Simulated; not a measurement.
# SnSiH3SF3: results and run times by method

SnSiH3SF3 has 9 atoms, and is taken here as neutral and with spin multiplicity 3, which need not be its ground state. A run at the PBE0-D4/def2-TZVP level (235 basis functions) finished in 16 s, on 2 threads of an AMD EPYC 7R13 (Zen 3).

Neighbour distances: Sn–S 2.39 Å, Sn–F 1.94 to 1.95 Å, Si–S 2.20 Å, Si–H 1.50 Å. Single points, computed with an electronic-structure code. Settings: def2-TZVP (235 functions); unrestricted; no search from other starts; core potential. Each one ran with 2 threads of an AMD EPYC 7R13 (Zen 3).
- PBE-D4 (started from an earlier run): 7.5 s; energy −1202.89695 hartree
- r²SCAN-D4 (started from an earlier run): 15 s; energy −1203.39888 hartree
- PBE0-D4: 16 s; energy −1202.94872 hartree

No ratio to PBE-D4 is drawn for r²SCAN-D4 or PBE0-D4, because of different settings or a start from an earlier run.

The PBE0-D4 run was launched with `dft run in.yaml --threads 2 --pin off --events-out ev --progress --plain --max-ram 32768MiB --backend cpu`.

Each time is the wall time of a single run on a host shared with other jobs, which makes it rough. The times of the program are those of a development build of December 2026. The results hold for the settings shown, and need not be converged.
